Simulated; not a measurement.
C2H4Li: results and run times by method

C2H4Li has 7 atoms, and is taken here with a charge of +1 and with spin multiplicity 1. A run at the CCSD(T)/def2-TZVPP level (137 basis functions) finished in 11 s, on 2 threads of an Arm Neoverse V1.

Neighbour distances: C–C 1.27 Å, Li–C 2.07 Å, C–H 1.09 Å, H–H 0.75 Å. No bond of normal length joins C2H2Li and H2, which come within 2.03 Å. Single points, computed with an electronic-structure code. Settings: def2-TZVPP (137 functions). Each run used 2 threads of an Arm Neoverse V1.

Method     Energy (hartree)  Correlation energy (hartree)  HOMO–LUMO gap (eV)  Wall time  Notes
PBE-D4     −85.67519         –                             –                   1.3 s
r²SCAN-D4  −85.75472         –                             –                   2.2 s
B3LYP-D4   −85.83506         –                             –                   1.8 s
PBE0-D4    −85.68848         –                             5.66                1.8 s
ωB97M-V    −85.76296         –                             –                   5.5 s
CCSD(T)    −85.62561         −0.39523                      –                   11 s       2 frozen orbitals

On like hardware and at like settings, r²SCAN-D4 took about 1.6 times as long as PBE-D4, ωB97M-V about 4.2 times and CCSD(T) about 8.4 times.

The CCSD(T) run was launched with:
    dft run in.yaml --threads 2 --pin off --events-out ev --progress --plain --max-ram 4352MiB

Times are wall-clock times, each measured once on a shared host, where other jobs can slow it. The program was a development build of December 2026, and later builds may differ in speed. Unless noted, its times include a search for a lower state from other starts. Results belong to these settings; their convergence is not shown here.
